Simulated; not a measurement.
# Timings for InAl15O23: PBE and PBE0

The system is a supercell of composition InAl15O23 with a charge of +2 per cell. A run at the PBE0 level (39 atoms, 1×1×1 k mesh) finished in 7.6 s, on 8 threads of an Intel Xeon Platinum 8488C (Sapphire Rapids).

Starting cell: 39 atoms, edges of 5.181, 10.361 and 10.361 Å, angles of 55.3°, 8.98 Å³ per atom. Relaxation of the atoms, computed with an electronic-structure code. Settings: plane waves to 420 eV with PAW (an earlier set); a 1×1×1 k mesh; no spin polarisation. PBE took 6.7 s on 8 threads of an Intel Xeon Platinum 8488C (Sapphire Rapids). Result: gap 2.20 eV.

Cell: 39 atoms, edges of 5.181, 10.361 and 10.361 Å, angles of 55.3°, 8.98 Å³ per atom. Its atoms' positions may differ from those above. Single point with forces, run with an electronic-structure code. Settings: plane waves to 420 eV with PAW (an earlier set); a 1×1×1 k mesh; no spin polarisation. PBE0 took 7.6 s on 8 threads of an Intel Xeon Platinum 8488C (Sapphire Rapids). Result: gap 5.35 eV, largest force 0.352 eV/Å.

The PBE0 run was launched with `dft run input.yaml --threads 8 --pin off --max-ram 18841MiB --backend cpu --events-out ev --progress --plain --runs-dir out`.

Times are wall-clock times, each measured once on a host shared with other jobs, which makes it rough. The times of the program are those of a development build of December 2026. Gaps lie between the cell's highest filled and lowest empty level on the k mesh. The 1×1×1 mesh is coarse, and a denser one would cost more. The results hold for the settings shown, and need not be converged.
